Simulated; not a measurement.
# How long does RPA@PBE take for C4H12O2S2Zr?

C4H12O2S2Zr has 21 atoms, and is taken here as neutral and with spin multiplicity 1. A run at the RPA@PBE/def2-TZVP level (372 basis functions) finished in 9.0 s, on 4 threads of an AMD EPYC 9R45 (Zen 5), building on an earlier run. Every run below took under ten seconds.

Neighbour distances include: Zr–S 2.45 to 2.47 Å, Zr–O 1.92 to 1.93 Å, C–S 1.85 Å, C–O 1.40 Å. Single points, run with an electronic-structure code. Settings: def2-TZVP (372 functions); no search from other starts; core potential; started from an earlier run. Hardware for each run: 4 threads of an AMD EPYC 9R45 (Zen 5).

| Method | Energy (hartree) | Correlation energy (hartree) | HOMO–LUMO gap (eV) | Dipole (D) | Wall time | Notes |
| --- | --- | --- | --- | --- | --- | --- |
| PBE-D4 | −1153.19819 | – | 3.41 | – | 2.6 s |  |
| revPBE-D4 | −1153.73771 | – | 3.44 | – | 2.6 s |  |
| r²SCAN-D4 | −1153.69195 | – | 3.80 | 3.71 | 5.5 s | also forces |
| PBE0-D4 | −1153.25298 | – | 5.35 | – | 5.5 s |  |
| PBE-QIDH | −1152.93785 | – | – | – | 8.5 s | 16 frozen orbitals |
| MP2 | −1151.93707 | −1.81580 | – | – | 6.5 s | 16 frozen orbitals |
| RPA@PBE | −1152.90551 | −2.91379 | – | – | 9.0 s | 16 frozen orbitals |

No ratio to PBE-D4 is drawn for the higher levels, because of different settings or a start from an earlier run.

The RPA@PBE run was launched with `dft run in.yaml --threads 4 --pin off --events-out ev --progress --plain --max-ram 6963MiB`.

Times are wall-clock times, each measured once on a shared host, where other jobs can slow it. The times of the program are those of a development build of December 2026. The results hold for the settings shown, and need not be converged.
